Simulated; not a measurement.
# C4H9N at 12 levels of theory: results, times and hardware

C4H9N (SMILES CCC(C)=N) has 14 atoms, and is taken here as neutral and with spin multiplicity 1. A run at the CCSD(T)/def2-TZVPP level (281 basis functions) took 1.9 min, on 4 threads of an Intel Xeon Platinum 8581C (Emerald Rapids).

Neighbour distances: C–N 1.27 Å, C–C 1.50 to 1.52 Å, N–H 1.02 Å, C–H 1.09 to 1.10 Å. Single points, computed with an electronic-structure code. Each run used 4 threads of an Intel Xeon Platinum 8581C (Emerald Rapids).

| Method | Basis | Energy (hartree) | Correlation energy (hartree) | HOMO–LUMO gap (eV) | Dipole (D) | Wall time | Notes |
| --- | --- | --- | --- | --- | --- | --- | --- |
| LDA | def2-TZVPP (281 functions) | −210.71935 | – | 4.76 | – | 1.1 s |  |
| BLYP-D4 | def2-TZVPP (281 functions) | −212.58082 | – | 4.92 | – | 1.5 s |  |
| B97M-V | def2-TZVPP (281 functions) | −212.66421 | – | 5.76 | – | 4.8 s |  |
| r²SCAN-D4 | def2-TZVPP (281 functions) | −212.53779 | – | 5.45 | 2.39 | 2.9 s | also forces |
| HF | aug-cc-pVTZ (437 functions) | −211.22966 | – | – | 2.63 | 6.5 s | also forces |
| HSE06-D4 | def2-TZVPP (281 functions) | −212.40106 | – | 6.74 | – | 2.1 s |  |
| PBE0-D4 | def2-TZVPP (281 functions) | −212.41452 | – | 7.54 | – | 1.9 s |  |
| r²SCANh-D4 | def2-TZVPP (281 functions) | −212.52904 | – | 6.43 | – | 2.8 s |  |
| PBE-QIDH | def2-TZVPP (281 functions) | −212.37668 | – | – | – | 4.0 s | 5 frozen orbitals |
| MP2 | def2-QZVPP (555 functions) | −212.19329 | −0.94934 | – | – | 21 s | 5 frozen orbitals |
| RPA@PBE | def2-TZVPP (281 functions) | −212.66424 | −1.47835 | – | – | 4.0 s | 5 frozen orbitals |
| CCSD(T) | def2-TZVPP (281 functions) | −212.21188 | −0.97796 | – | – | 1.9 min | 5 frozen orbitals |

With matching settings and hardware, PBE-QIDH/def2-TZVPP took about 3.8 times as long as LDA/def2-TZVPP, RPA@PBE/def2-TZVPP about 3.8 times and CCSD(T)/def2-TZVPP about 110 times. No ratio to LDA/def2-TZVPP is drawn for r²SCAN-D4/def2-TZVPP or MP2/def2-QZVPP, since the runs differ in settings.

The CCSD(T)/def2-TZVPP run was launched with `dft run in.yaml --threads 4 --pin off --events-out ev --progress --plain --max-ram 10444MiB`.

Each time is the wall time of a single run on a shared host, where other jobs can slow it. The times of the program are those of a development build of December 2026. Unless noted, its times include a search for a lower state from other starts. Results belong to these settings; their convergence is not shown here.
